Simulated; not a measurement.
# MgBH3: results and run times by method

MgBH3 has 5 atoms, and is taken here as neutral and with spin multiplicity 1. A run at the CCSD(T)/def2-TZVPP level (105 basis functions) finished in 3.4 s, on 2 threads of an Arm Neoverse V2.

Neighbour distances: Mg–B 2.37 Å, B–H 1.20 Å. Single points, run with an electronic-structure code. Settings: def2-TZVPP (105 functions). Each run used 2 threads of an Arm Neoverse V2.

| Method | Energy (hartree) | Correlation energy (hartree) | HOMO–LUMO gap (eV) | Wall time | Notes |
| --- | --- | --- | --- | --- | --- |
| PBE-D4 | −226.52471 | – | – | 0.65 s |  |
| r²SCAN-D4 | −226.64273 | – | – | 1.4 s |  |
| B3LYP-D4 | −226.73440 | – | – | 0.80 s |  |
| PBE0-D4 | −226.54929 | – | 3.73 | 0.65 s |  |
| ωB97M-V | −226.65697 | – | – | 2.8 s |  |
| CCSD(T) | −226.36043 | −0.36489 | – | 3.4 s | 2 frozen orbitals |

On like hardware and at like settings, ωB97M-V took about 2.0 times as long as r²SCAN-D4, and CCSD(T) about 2.4 times. No ratio to r²SCAN-D4 is drawn for B3LYP-D4 or PBE0-D4, because of a very short run.

The CCSD(T) run was launched with `dft run in.yaml --threads 2 --pin off --events-out ev --progress --plain --max-ram 4352MiB`.

Each time is the wall time of a single run on a host shared with other jobs, which makes it rough. The program was a development build of December 2026, and later builds may differ in speed. Unless noted, its times include a search for a lower state from other starts. The results hold for the settings shown, and need not be converged.
